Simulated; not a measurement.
# What r²SCAN and CCSD(T) cost for CH3LiS2

CH3LiS2 (SMILES C[S+]1[Li-][S]1) has 7 atoms, and is taken here as neutral and with spin multiplicity 1. A run at the CCSD(T)/def2-TZVP level (137 basis functions) needed 22 s, on 1 thread of an Intel Xeon Platinum 8259CL (Cascade Lake).

Neighbour distances: S–S 2.13 Å, C–S 1.84 Å, Li–S 2.19 to 2.35 Å, C–H 1.09 to 1.10 Å. Single points, run with an electronic-structure code. Each one ran with 1 thread of an Intel Xeon Platinum 8259CL (Cascade Lake).

| Method | Basis | Energy (hartree) | Correlation energy (hartree) | HOMO–LUMO gap (eV) | Dipole (D) | Wall time | Notes |
| --- | --- | --- | --- | --- | --- | --- | --- |
| PBE0 | def2-TZVPD (173 functions) | −843.56530 | – | 4.46 | 5.66 | 8.4 s | also forces |
| CCSD(T) | def2-TZVP (137 functions) | −842.84107 | −0.62829 | – | – | 22 s | 11 frozen orbitals |

No cost ratio is given, since the runs differ in settings.

Another geometry was used too. Neighbour distances: S–S 2.05 Å, C–S 1.82 Å, Li–S 2.18 to 2.63 Å, C–H 1.09 Å. Single point, run with an electronic-structure code. Settings: def2-SVP (74 functions); no search from other starts. r²SCAN-D4 took 2.7 s on 1 thread of an Intel Xeon Platinum 8259CL (Cascade Lake). Result: energy −843.49384 hartree.

The CCSD(T)/def2-TZVP run was launched with `dft run input.yaml --threads 1 --pin off --max-ram 2610MiB --events-out events.jsonl --progress --plain --runs-dir runs`.

Times are wall-clock times, each measured once on a host shared with other jobs, which makes it rough. The times of the program are those of a development build of December 2026. Unless noted, its times include a search for a lower state from other starts. The results hold for the settings shown, and need not be converged.
